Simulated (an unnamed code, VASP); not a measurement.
# The cost of calculations on Cu2SiO3

The system is a crystal of composition Cu2SiO3. A relaxation of cell and atoms at the r²SCAN+rVV10 level (6 atoms, 8×8×8 k mesh) took 2.4 h in VASP, with 1 MPI rank on an AMD EPYC (Zen 5).

Starting cell: 6 atoms, space group Cmmm, edges of 6.554, 6.554 and 2.767 Å, angles of 90°, 90° and 150.8°, 9.67 Å³ per atom. Relaxation of cell and atoms, computed with VASP 6.6.1. Settings: plane waves to 660 eV with PAW (Cu, O, Si); an 8×8×8 k mesh; no spin polarisation. r²SCAN+rVV10 took 2.4 h with 1 MPI rank on an AMD EPYC (Zen 5). Result: relaxed volume 9.62 Å³/atom, no gap.

The time of r²SCAN+rVV10 includes a first relaxation with PBE, which took 47 min.

Starting cell: 6 atoms, space group Cmmm, edges of 5.521, 5.521 and 3.716 Å, angles of 90°, 90° and 129.4°, 14.59 Å³ per atom. Relaxation of cell and atoms, computed with the unnamed code. Further output: fields on a grid. Settings: plane waves to 420 eV with PAW; a 6×6×6 k mesh; no spin polarisation; PBEsol. Result: relaxed volume 9.67 Å³/atom, no gap.

Each step of the r²SCAN+rVV10 run was launched with `mpirun -np 1 vasp_std > vasp.out`.

Times are wall-clock times, each measured once on a host shared with other jobs, which makes it rough. The unnamed code was a development build of December 2026. Results belong to these settings; their convergence is not shown here.
